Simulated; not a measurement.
C2H3InO: results and run times by method

C2H3InO (SMILES C=C[O][In]) has 7 atoms, and is taken here as neutral and with spin multiplicity 1. A run at the CCSD(T)/def2-TZVP level (161 basis functions) took 72 s, on 2 threads of an Intel Xeon at 2.5 GHz (Skylake/Cascade Lake).

Neighbour distances: In–O 2.07 Å, C–O 1.32 Å, C–C 1.34 Å, C–H 1.09 to 1.10 Å. Single points, run with an electronic-structure code. Settings: core potential. Each one ran with 2 threads of an Intel Xeon at 2.5 GHz (Skylake/Cascade Lake).

Method   Basis                       Energy (hartree)  Correlation energy (hartree)  HOMO–LUMO gap (eV)  Dipole (D)  Wall time  Notes
PBE0     def2-TZVPD (197 functions)  −343.27440        –                             4.14                3.07        12 s       also forces
CCSD(T)  def2-TZVP (161 functions)   −342.49202        −0.86092                      –                   –           72 s       7 frozen orbitals

No ratio is drawn from the two times, since the runs differ in settings.

Another geometry was used too. Neighbour distances: In–O 1.97 Å, C–O 1.33 Å, C–C 1.33 Å, C–H 1.07 to 1.09 Å. Single point, run with an electronic-structure code. Settings: def2-SVP (83 functions); no search from other starts; core potential. r²SCAN-D4 took 2.5 s on 2 threads of an Intel Xeon at 2.5 GHz (Skylake/Cascade Lake). Result: energy −343.24942 hartree.

The CCSD(T)/def2-TZVP run was launched with:
    dft run input.yaml --threads 2 --pin off --max-ram 4350MiB --events-out events.jsonl --progress --plain --runs-dir runs

Each time is the wall time of a single run on a host shared with other jobs, which makes it rough. The program was a development build of December 2026, and later builds may differ in speed. Unless noted, its times include a search for a lower state from other starts. The results hold for the settings shown, and need not be converged.
